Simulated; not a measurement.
What PBE and r²SCAN cost for LuY2

The system is a crystal of composition LuY2. A run at the r²SCAN level (6 atoms, 6×6×6 k mesh) finished in 49 s, on 1 thread of an Intel Xeon Platinum 8488C (Sapphire Rapids). Every run below took under five minutes.

Cell: 6 atoms, space group Cmcm, edges of 6.251, 6.251 and 5.602 Å, angles of 90°, 90° and 60°, 31.58 Å³ per atom. Single points with forces and stress, computed with an electronic-structure code. Settings: a 6×6×6 k mesh; no spin polarisation. Each run used 1 thread of an Intel Xeon Platinum 8488C (Sapphire Rapids).

Method  Basis        Gap (eV)  Pressure (GPa)  Largest force (eV/Å)  Wall time  Notes
PBE     PAW, 420 eV  none      0.0             0.000                 2.8 min    also bands on a path, DOS, Bader charges, populations and fields on a grid
r²SCAN  PAW, 500 eV  none      0.5             0.018                 49 s

No ratio is drawn from the two times, since the runs differ in settings.

The r²SCAN run was launched with:
    dft run input.yaml --threads 1 --pin off --max-ram 2560MiB --backend cpu --events-out ev --progress --plain --runs-dir out

Times are wall-clock times, each measured once on a host shared with other jobs, which makes it rough. The times of the program are those of a development build of December 2026. Results belong to these settings; their convergence is not shown here.
